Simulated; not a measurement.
What PBE and CCSD(T) cost for CH4BClSi

CH4BClSi has 8 atoms, and is taken here as neutral and with spin multiplicity 1. A run at the CCSD(T)/def2-TZVPP level (202 basis functions) needed 48 s, on 2 threads of an Intel Xeon Platinum 8259CL (Cascade Lake). Every run below took under a minute.

Neighbour distances include: C–Cl 1.81 Å, Si–C 1.89 Å, B–C 1.55 Å, Si–H 1.48 Å. Single points, computed with an electronic-structure code. Settings: def2-TZVPP (202 functions). Each run used 2 threads of an Intel Xeon Platinum 8259CL (Cascade Lake).

Method     Energy (hartree)  Correlation energy (hartree)  HOMO–LUMO gap (eV)  Wall time  Notes
PBE-D4     −814.53295        –                             –                   2.5 s
r²SCAN-D4  −814.86391        –                             –                   4.2 s
B3LYP-D4   −815.02226        –                             –                   3.5 s
PBE0-D4    −814.60981        –                             4.65                3.7 s
ωB97M-V    −814.89108        –                             –                   9.5 s
CCSD(T)    −813.87872        −0.64067                      –                   48 s       12 frozen orbitals

With matching settings and hardware, r²SCAN-D4 took about 1.7 times as long as PBE-D4, ωB97M-V about 3.9 times and CCSD(T) about 20 times.

The CCSD(T) run was launched with:
    dft run in.yaml --threads 2 --pin off --events-out ev --progress --plain --max-ram 4352MiB

Each time is the wall time of a single run on a shared host, where other jobs can slow it. The times of the program are those of a development build of December 2026. Unless noted, its times include a search for a lower state from other starts. Results belong to these settings; their convergence is not shown here.
